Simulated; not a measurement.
# How long does PBE0-DH take for C2H4BrNO?

C2H4BrNO has 9 atoms, and is taken here with a charge of +1 and with spin multiplicity 2. A run at the PBE0-DH/6-31G* level (96 basis functions) took 8.5 s, on 4 threads of an Intel Xeon Platinum 8488C (Sapphire Rapids). Every run below took under ten seconds.

Neighbour distances include: C–Br 1.90 Å, C–O 1.36 to 1.38 Å, C–N 1.24 Å, N–H 1.08 Å. The geometry need not be a minimum. Single point, computed with an electronic-structure code. Settings: 6-31G* (96 functions); unrestricted. PBE0-DH (13 frozen orbitals) took 8.5 s on 4 threads of an Intel Xeon Platinum 8488C (Sapphire Rapids). Result: energy −2781.37743 hartree.

Another geometry was used too. Neighbour distances include: C–Br 1.96 Å, C–O 1.24 to 1.49 Å, C–N 1.51 Å, N–H 1.11 Å. The geometry need not be a minimum. Single point, computed with an electronic-structure code. Settings: def2-mTZVP (129 functions); unrestricted. LDA took 1.8 s on 4 threads of an Intel Xeon Platinum 8488C (Sapphire Rapids). Result: energy −2777.01300 hartree.

The PBE0-DH/6-31G* run was launched with `dft run in.yaml --threads 4 --pin off --events-out ev --progress --plain --max-ram 10444MiB`.

Each time is the wall time of a single run on a shared host, where other jobs can slow it. The times of the program are those of a development build of December 2026. Unless noted, its times include a search for a lower state from other starts. The results hold for the settings shown, and need not be converged.
